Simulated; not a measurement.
How long does r²SCAN take for CH3AlFGe?

CH3AlFGe has 7 atoms, and is taken here as neutral and with spin multiplicity 2. A run at the r²SCAN-D4/def2-SVP level (93 basis functions) needed 4.2 s, on 2 threads of an Intel Xeon Platinum 8375C (Ice Lake). Every run below took under ten seconds.

Neighbour distances include: Al–Ge 2.89 Å, Ge–C 1.84 Å, Al–F 1.72 Å, Al–C 2.05 Å. Single points, run with an electronic-structure code. Settings: unrestricted. Each run used 2 threads of an Intel Xeon Platinum 8375C (Ice Lake).

Method     Basis                    Energy (hartree)  Wall time  Notes
r²SCAN-D4  def2-SVP (93 functions)  −2458.60587       4.2 s      no search from other starts
HF         STO-3G (40 functions)    −2427.85510       2.3 s

No cost ratio is given, since the runs differ in settings.

The r²SCAN-D4/def2-SVP run was launched with:
    dft run input.yaml --threads 2 --pin off --max-ram 4350MiB --events-out events.jsonl --progress --plain --runs-dir runs

Each time is the wall time of a single run on a shared host, where other jobs can slow it. The times of the program are those of a development build of December 2026. Unless noted, its times include a search for a lower state from other starts. Results belong to these settings; their convergence is not shown here.
